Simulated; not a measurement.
# How long does PBE0 take for C5H3FO2S?

C5H3FO2S (SMILES O=C1OC(=S)C=C1CF) has 12 atoms, and is taken here as neutral and with spin multiplicity 3, which need not be its ground state. A run at the PBE0/def2-SVPD level (220 basis functions) needed 15 s, on 4 threads of an Arm Neoverse V1. Every run below took under a minute.

Neighbour distances include: C–S 1.62 Å, C–F 1.36 Å, C–O 1.19 to 1.38 Å, C–C 1.34 to 1.48 Å. Single point, run with an electronic-structure code. Settings: def2-SVPD (220 functions); unrestricted. PBE0 took 15 s on 4 threads of an Arm Neoverse V1. Result: energy −839.69485 hartree.

Another geometry was used too. Neighbour distances include: C–S 1.62 Å, C–F 1.37 Å, C–O 1.19 to 1.37 Å, C–C 1.35 to 1.49 Å. Single point, computed with an electronic-structure code. Settings: def2-SVP (145 functions); unrestricted; no search from other starts. r²SCAN-D4 took 5.1 s on 4 threads of an Arm Neoverse V1. Result: energy −840.02973 hartree.

The PBE0/def2-SVPD run was launched with `dft run input.yaml --threads 4 --pin off --max-ram 7830MiB --events-out events.jsonl --progress --plain --runs-dir runs`.

Each time is the wall time of a single run on a host shared with other jobs, which makes it rough. The times of the program are those of a development build of December 2026. Unless noted, its times include a search for a lower state from other starts. The results hold for the settings shown, and need not be converged.
